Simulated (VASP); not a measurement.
How long does r²SCAN take for ZrB?

The system is a crystal of composition ZrB. A relaxation of cell and atoms at the r²SCAN level (2 atoms, 6×6×6 k mesh) finished in 29 s in VASP, with 1 MPI rank on an Intel Xeon 6975P-C (Granite Rapids). Every run below took under a minute.

Starting cell: 2 atoms, space group Pm-3m, edges of 2.943 Å, angles of 90°, 12.75 Å³ per atom. Relaxations of cell and atoms, run with VASP 6.6.1. Settings: plane waves to 600 eV with PAW (B, Zr_sv); a 6×6×6 k mesh; no spin polarisation.

Method  Relaxed volume (Å³/atom)  Gap (eV)  Wall time  Hardware
PBE     13.89                     none      11 s       1 MPI rank, Intel Xeon Platinum 8375C (Ice Lake)
r²SCAN  13.91                     none      29 s       1 MPI rank, Intel Xeon 6975P-C (Granite Rapids)

No cost ratio is given, since the runs differ in hardware. The time of r²SCAN includes a first step with PBE, which took 2.6 s. A busy host probably lengthened the run of r²SCAN.

Each step of the r²SCAN run was launched with:
    mpirun -np 1 vasp_std > vasp.out

Each time is the wall time of a single run on a host shared with other jobs, which makes it rough. The results hold for the settings shown, and need not be converged.
